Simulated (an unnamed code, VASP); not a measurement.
# What PBE and HSE06 cost for PbSiO3

The system is a crystal of composition PbSiO3. A run at the HSE06 level (5 atoms, 4×4×4 k mesh) finished in 10 s in the unnamed code, on 4 threads of an Arm Neoverse V1.

Cell: 5 atoms, space group Pm-3m, edges of 3.710 Å, angles of 90°, 10.21 Å³ per atom. Single points with forces and stress, computed with the unnamed code. Settings: no spin polarisation.

| Method | Basis | k mesh | Gap (eV) | Pressure (GPa) | Wall time | Hardware | Notes |
| --- | --- | --- | --- | --- | --- | --- | --- |
| PBE | PAW, 420 eV | 8×8×8 | 1.53 | 6.3 | 3.9 s | 2 threads, Arm Neoverse N1 | also bands on a path and fields on a grid |
| r²SCAN | PAW, 500 eV | 6×6×6 | 2.19 | 0.0 | 1.8 s | 4 threads, Arm Neoverse V1 |  |
| HSE06 | PAW, 420 eV | 4×4×4 | 2.77 | −1.7 | 10 s | 4 threads, Arm Neoverse V1 |  |

No ratio to PBE is drawn for r²SCAN or HSE06, since the runs differ in hardware and settings.

Starting cell: 5 atoms, space group Pm-3m, edges of 3.747 Å, angles of 90°, 10.52 Å³ per atom. Relaxation of cell and atoms, computed with VASP 6.6.1. Settings: plane waves to 660 eV with PAW (O, Pb_d, Si); a 6×6×6 k mesh; no spin polarisation. Result: relaxed volume 10.22 Å³/atom, gap 2.18 eV.

The HSE06 run was launched with `dft run input.yaml --threads 4 --pin off --max-ram 4608MiB --backend cpu --events-out ev --progress --plain --runs-dir out`.

Times are wall-clock times, each measured once on a host shared with other jobs, which makes it rough. The unnamed code was a development build of December 2026, and later builds may differ in speed. Gaps are read on the k mesh, which can miss the band edges. Results belong to these settings; their convergence is not shown here.
